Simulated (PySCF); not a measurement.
# C4H10N2Si2: results and run times by method

C4H10N2Si2 (SMILES [SiH3]Cc1cncn1[SiH3]) has 18 atoms, and is taken here as neutral and with spin multiplicity 1. An NMR calculation at the PBE0/pcSseg-1 level (200 basis functions) needed 27 s in PySCF, on 1 thread of an Arm Neoverse V2. Every run below took under a minute.

Neighbour distances include: Si–N 1.78 Å, Si–C 1.90 Å, C–N 1.30 to 1.39 Å, C–C 1.38 to 1.49 Å. NMR calculations, computed with PySCF 2.14.0 (with in-house routines). Settings: pcSseg-1 (200 functions); density fitting. Each run used 1 thread of an Arm Neoverse V2.
- KT3: 38 s; mean C shielding 85.2 ppm, mean H shielding 26.85 ppm, HOMO–LUMO gap 4.54 eV
- PBE0 (also field gradients): 27 s; mean C shielding 79.2 ppm, mean H shielding 26.71 ppm, HOMO–LUMO gap 6.37 eV

No ratio is drawn from the two times, since the runs differ in settings.

Each time is the wall time of a single run on a host shared with other jobs, which makes it rough. Results belong to these settings; their convergence is not shown here.
